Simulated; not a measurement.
# Timings for CH7AlFGaSi2: CAM-B3LYP and HSE06

CH7AlFGaSi2 has 13 atoms, and is taken here as neutral and with spin multiplicity 3, which need not be its ground state. A run at the HSE06-D4/aug-cc-pVDZ level (226 basis functions) needed 42 s, on 2 threads of an AMD EPYC 7R13 (Zen 3). Every run below took under a minute.

Neighbour distances include: Ga–Si 2.34 Å, Ga–Al 2.48 Å, Si–Si 2.32 Å, Al–Si 2.50 to 2.60 Å. Single point, run with an electronic-structure code. Settings: ANO-RCC-VTZP (303 functions); unrestricted. CAM-B3LYP-D4 took 11 s on one NVIDIA H100 GPU and 2 threads of an AMD EPYC 7R13 (Zen 3). Result: energy −2909.38106 hartree.

Another geometry was used too. Neighbour distances include: Ga–Si 2.15 Å, Ga–Al 2.29 Å, Si–Si 2.13 Å, Al–Si 2.30 to 2.39 Å. The geometry need not be a minimum. Single point with forces, computed with an electronic-structure code. Settings: aug-cc-pVDZ (226 functions); unrestricted. HSE06-D4 took 42 s on 2 threads of an AMD EPYC 7R13 (Zen 3). Result: energy −2887.48033 hartree, dipole 2.33 D.

The HSE06-D4/aug-cc-pVDZ run was launched with `dft run in.yaml --threads 2 --pin off --events-out ev --progress --plain --max-ram 20480MiB --backend cpu`.

Each time is the wall time of a single run on a host shared with other jobs, which makes it rough. Other jobs may have used the GPU too. The times of the program are those of a development build of December 2026. Unless noted, its times include a search for a lower state from other starts. The results hold for the settings shown, and need not be converged.
